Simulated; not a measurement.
CH5AlO2 at 2 levels of theory: results, times and hardware

CH5AlO2 (SMILES OC[O][AlH2]) has 9 atoms, and is taken here as neutral and with spin multiplicity 1. A run at the r²SCAN-D4/def2-SVP level (85 basis functions) took 1.5 s, on 2 threads of an Arm Neoverse V1. Every run below took under ten seconds.

Neighbour distances include: Al–O 1.65 Å, C–O 1.38 to 1.39 Å, Al–H 1.53 Å, O–H 0.97 Å. Single points, run with an electronic-structure code. Each run used 2 threads of an Arm Neoverse V1.

Method     Basis                    Energy (hartree)  Wall time  Notes
r²SCAN-D4  def2-SVP (85 functions)  −433.65620        1.5 s      no search from other starts
HF         STO-3G (29 functions)    −427.01093        0.12 s

No ratio is drawn from the two times, since the runs differ in settings.

The r²SCAN-D4/def2-SVP run was launched with:
    dft run input.yaml --threads 2 --pin off --max-ram 4350MiB --events-out events.jsonl --progress --plain --runs-dir runs

Times are wall-clock times, each measured once on a shared host, where other jobs can slow it. The program was a development build of December 2026, and later builds may differ in speed. Unless noted, its times include a search for a lower state from other starts. The results hold for the settings shown, and need not be converged.
